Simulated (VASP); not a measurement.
# The cost of calculations on ReS

The system is a crystal of composition ReS. A relaxation of cell and atoms at the r²SCAN level (2 atoms, 6×6×6 k mesh) took 79 s in VASP, with 1 MPI rank on an Intel Xeon. Every run below took under five minutes.

Starting cell: 2 atoms, space group Pm-3m, edges of 2.911 Å, angles of 90°, 12.33 Å³ per atom. Relaxations of cell and atoms, computed with VASP 6.6.1. Settings: a 6×6×6 k mesh; no spin polarisation.
- PBE (plane waves to 600 eV with PAW (Re, S)): 14 s with 1 MPI rank on an AMD EPYC (Zen 5); relaxed volume 13.21 Å³/atom, no gap
- PBEsol (plane waves to 600 eV with PAW (Re, S)): 8.7 s with 1 MPI rank on an AMD EPYC (Zen 5); relaxed volume 12.84 Å³/atom, no gap
- r²SCAN (plane waves to 660 eV with PAW (Re, S)): 79 s with 1 MPI rank on an Intel Xeon; relaxed volume 13.04 Å³/atom, no gap

No ratio to PBE is drawn for r²SCAN, since the runs differ in hardware and settings. The time of r²SCAN includes a first relaxation with PBE, which took 30 s.

Each step of the r²SCAN run was launched with `mpirun -np 1 vasp_std > vasp.out`.

Times are wall-clock times, each measured once on a shared host, where other jobs can slow it. The results hold for the settings shown, and need not be converged.
